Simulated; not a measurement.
# C3H10GeO2: results and run times by method

C3H10GeO2 (SMILES COCC[O][GeH3]) has 16 atoms, and is taken here as neutral and with spin multiplicity 1. A run at the r²SCAN-D4/def2-SVP level (152 basis functions) finished in 2.3 s, on 4 threads of an Arm Neoverse V2. Every run below took under ten seconds.

Neighbour distances include: Ge–O 1.76 Å, C–O 1.40 to 1.41 Å, C–C 1.53 Å, Ge–H 1.50 Å. Single points, computed with an electronic-structure code. Hardware for each run: 4 threads of an Arm Neoverse V2.
- r²SCAN-D4 (def2-SVP, 152 functions; no search from other starts): 2.3 s; energy −2347.14161 hartree
- HF (STO-3G, 53 functions): 0.24 s; energy −2317.49397 hartree

No cost ratio is given, since the runs differ in settings.

The r²SCAN-D4/def2-SVP run was launched with `dft run input.yaml --threads 4 --pin off --max-ram 7830MiB --events-out events.jsonl --progress --plain --runs-dir runs`.

Each time is the wall time of a single run on a host shared with other jobs, which makes it rough. The times of the program are those of a development build of December 2026. Unless noted, its times include a search for a lower state from other starts. Results belong to these settings; their convergence is not shown here.
